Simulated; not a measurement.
# C5H5BClN: results and run times by method

C5H5BClN (SMILES Bc1cncc(Cl)c1) has 13 atoms, and is taken here as neutral and with spin multiplicity 1. A run at the CCSD(T)/def2-SVP level (141 basis functions) needed 15 s, on 2 threads of an Intel Xeon 6975P-C (Granite Rapids). Every run below took under a minute.

Neighbour distances include: C–Cl 1.74 Å, C–N 1.33 Å, C–C 1.39 to 1.41 Å, B–C 1.54 Å. Single points, computed with an electronic-structure code. Hardware for each run: 2 threads of an Intel Xeon 6975P-C (Granite Rapids).

| Method | Basis | Energy (hartree) | Correlation energy (hartree) | Wall time | Notes |
| --- | --- | --- | --- | --- | --- |
| MP2 | def2-TZVPP (329 functions) | −732.23039 | −1.25721 | 11 s | 12 frozen orbitals |
| CCSD(T) | def2-SVP (141 functions) | −731.62284 | −1.10812 | 15 s | 12 frozen orbitals |

No ratio is drawn from the two times, since the runs differ in settings.

Another geometry was used too. Neighbour distances include: C–Cl 1.73 Å, C–N 1.32 Å, C–C 1.38 to 1.40 Å, B–C 1.55 Å. Single point, computed with an electronic-structure code. Settings: def2-SVP (141 functions); no search from other starts. r²SCAN-D4 took 1.6 s on 2 threads of an Intel Xeon 6975P-C (Granite Rapids). Result: energy −732.77991 hartree, HOMO–LUMO gap 3.25 eV.

The CCSD(T)/def2-SVP run was launched with `dft run input.yaml --threads 2 --pin off --max-ram 5220MiB --events-out events.jsonl --progress --plain --runs-dir runs`.

Times are wall-clock times, each measured once on a shared host, where other jobs can slow it. The program was a development build of December 2026, and later builds may differ in speed. Unless noted, its times include a search for a lower state from other starts. Results belong to these settings; their convergence is not shown here.
